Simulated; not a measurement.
NHTeO: results and run times by method

NHTeO (SMILES O=[NH+][Te-]) has 4 atoms, and is taken here as neutral and with spin multiplicity 1. A run at the CCSD(T)/def2-TZVPP level (126 basis functions) took 48 s, on 1 thread of an Intel Xeon at 2.5 GHz (Skylake/Cascade Lake).

Neighbour distances: N–Te 2.03 Å, N–O 1.21 Å, N–H 1.04 Å. Single points, run with an electronic-structure code. Settings: core potential. Hardware for each run: 1 thread of an Intel Xeon at 2.5 GHz (Skylake/Cascade Lake).

Method   Basis                       Energy (hartree)  Correlation energy (hartree)  HOMO–LUMO gap (eV)  Dipole (D)  Wall time  Notes
PBE0     def2-TZVPD (145 functions)  −398.44117        –                             2.99                1.74        7.2 s      also forces
CCSD(T)  def2-TZVPP (126 functions)  −397.75743        −0.92543                      –                   –           48 s       6 frozen orbitals

No cost ratio is given, since the runs differ in settings.

Another geometry was used too. Neighbour distances: N–Te 1.95 Å, N–O 1.24 Å, N–H 1.03 Å. Single point, run with an electronic-structure code. Settings: def2-SVP (59 functions); no search from other starts; core potential. r²SCAN-D4 took 2.4 s on 1 thread of an Intel Xeon at 2.5 GHz (Skylake/Cascade Lake). Result: energy −398.44255 hartree.

The CCSD(T)/def2-TZVPP run was launched with:
    dft run input.yaml --threads 1 --pin off --max-ram 2610MiB --events-out events.jsonl --progress --plain --runs-dir runs

Times are wall-clock times, each measured once on a host shared with other jobs, which makes it rough. The program was a development build of December 2026, and later builds may differ in speed. Unless noted, its times include a search for a lower state from other starts. Results belong to these settings; their convergence is not shown here.
